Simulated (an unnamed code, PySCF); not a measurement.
# The cost of calculations on C4H11O2P

C4H11O2P (SMILES CC(C)P(C)(=O)O) has 18 atoms, and is taken here as neutral and with spin multiplicity 1. A run at the CCSD(T)/def2-SVP level (157 basis functions) needed 17 s in the unnamed code, on 4 threads of an AMD EPYC 9R45 (Zen 5).

Neighbour distances include: P–O 1.50 to 1.65 Å, C–P 1.82 to 1.84 Å, C–C 1.54 Å, O–H 0.97 Å. Single points, computed with the unnamed code. Each run used 4 threads of an AMD EPYC 9R45 (Zen 5).

| Method | Basis | Energy (hartree) | Correlation energy (hartree) | Wall time | Notes |
| --- | --- | --- | --- | --- | --- |
| MP2 | def2-TZVPP (382 functions) | −649.90945 | −1.34330 | 5.1 s | 11 frozen orbitals |
| CCSD(T) | def2-SVP (157 functions) | −649.23270 | −1.17522 | 17 s | 11 frozen orbitals |

No ratio is drawn from the two times, since the runs differ in settings.

Another geometry was used too. Neighbour distances include: P–O 1.47 to 1.62 Å, C–P 1.83 to 1.85 Å, C–C 1.52 Å, O–H 0.96 Å. TDDFT calculation with polarisability, computed with PySCF 2.14.0 (with in-house routines). Settings: def2-SVPD (238 functions); density fitting; PBE0 (6 singlets and 2 triplets). Result: lowest singlet excitation 7.05 eV, HOMO–LUMO gap 8.09 eV.

Neighbour distances include: P–O 1.47 to 1.62 Å, C–P 1.83 to 1.85 Å, C–C 1.52 Å, O–H 0.96 Å. Single point, run with the unnamed code. Settings: def2-SVP (157 functions); no search from other starts. r²SCAN-D4 took 0.90 s on 4 threads of an AMD EPYC 9R45 (Zen 5). Result: energy −650.37331 hartree.

The CCSD(T)/def2-SVP run was launched with `dft run input.yaml --threads 4 --pin off --max-ram 7830MiB --events-out events.jsonl --progress --plain --runs-dir runs`.

Times are wall-clock times, each measured once on a shared host, where other jobs can slow it. The times of the unnamed code are those of a development build of December 2026. Unless noted, its times include a search for a lower state from other starts. Results belong to these settings; their convergence is not shown here.
